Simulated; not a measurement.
# CH8AlNSi at 11 levels of theory: results, times and hardware

CH8AlNSi (SMILES [NH2][AlH][CH2][SiH3]) has 12 atoms, and is taken here as neutral and with spin multiplicity 1. A run at the CCSD(T)/def2-TZVPP level (258 basis functions) took 81 s, on 4 threads of a virtual AMD Turin.

Neighbour distances include: Al–N 1.77 Å, Si–C 1.86 Å, Al–C 1.95 Å, Si–H 1.49 Å. Single points, computed with an electronic-structure code. Each run used 4 threads of a virtual AMD Turin.

| Method | Basis | Energy (hartree) | Correlation energy (hartree) | HOMO–LUMO gap (eV) | Dipole (D) | Wall time | Notes |
| --- | --- | --- | --- | --- | --- | --- | --- |
| BLYP-D4 | def2-TZVPP (258 functions) | −629.65663 | – | 4.97 | – | 2.0 s |  |
| revPBE-D4 | def2-TZVPP (258 functions) | −629.56620 | – | 5.02 | – | 2.0 s |  |
| B97M-V | def2-TZVPP (258 functions) | −629.55533 | – | 5.44 | – | 6.0 s |  |
| r²SCAN-D4 | def2-TZVPP (258 functions) | −629.58081 | – | 5.60 | 0.99 | 4.2 s | also forces |
| CAM-B3LYP-D4 | def2-TZVPP (258 functions) | −629.66122 | – | 9.46 | – | 3.8 s |  |
| HSE06-D4 | def2-TZVPP (258 functions) | −629.32158 | – | 6.32 | – | 4.0 s |  |
| PBE0-D4 | def2-TZVPP (258 functions) | −629.34083 | – | 7.09 | – | 3.6 s |  |
| PBE-QIDH | def2-TZVPP (258 functions) | −629.15059 | – | – | – | 5.5 s | 12 frozen orbitals |
| MP2 | def2-QZVPP (494 functions) | −628.59800 | −0.64749 | – | – | 29 s | 12 frozen orbitals |
| RPA@PBE | def2-TZVPP (258 functions) | −628.95360 | −1.07434 | – | – | 8.1 s | 12 frozen orbitals |
| CCSD(T) | def2-TZVPP (258 functions) | −628.61010 | −0.68093 | – | – | 81 s | 12 frozen orbitals |

With matching settings and hardware, PBE-QIDH/def2-TZVPP took about 2.8 times as long as BLYP-D4/def2-TZVPP, RPA@PBE/def2-TZVPP about 4.1 times and CCSD(T)/def2-TZVPP about 41 times. No ratio to BLYP-D4/def2-TZVPP is drawn for r²SCAN-D4/def2-TZVPP or MP2/def2-QZVPP, since the runs differ in settings.

Times are wall-clock times, each measured once on a shared host, where other jobs can slow it. The times of the program are those of a development build of December 2026. Unless noted, its times include a search for a lower state from other starts. Results belong to these settings; their convergence is not shown here.
